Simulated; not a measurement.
# The cost of calculations on Mo31GaS63

The system is a supercell of composition Mo31GaS63 with a charge of +1 per cell. A run at the HSE06 level (95 atoms, 1×1×1 shifted k mesh) needed 35 s, on one NVIDIA H100 GPU and 4 threads of an AMD EPYC 7R13 (Zen 3).

Cell: 95 atoms, edges of 12.489, 12.489 and 12.083 Å, angles of 90°, 90° and 120°, 17.18 Å³ per atom. Single points with forces, computed with an electronic-structure code. Settings: a 1×1×1 shifted k mesh; no spin polarisation. Hardware for each run: one NVIDIA H100 GPU and 4 threads of an AMD EPYC 7R13 (Zen 3).

| Method | Basis | Gap (eV) | Largest force (eV/Å) | Wall time |
| --- | --- | --- | --- | --- |
| r²SCAN | PAW (an earlier set), 500 eV | 0.44 | 0.257 | 6.0 s |
| HSE06 | PAW (an earlier set), 420 eV | 0.77 | 0.590 | 35 s |

No ratio is drawn from the two times, since the runs differ in settings.

Times are wall-clock times, each measured once on a host shared with other jobs, which makes it rough. Other jobs may have used the GPU too. The program was a development build of December 2026, and later builds may differ in speed. Gaps lie between the cell's highest filled and lowest empty level on the k mesh. Results belong to these settings; their convergence is not shown here.
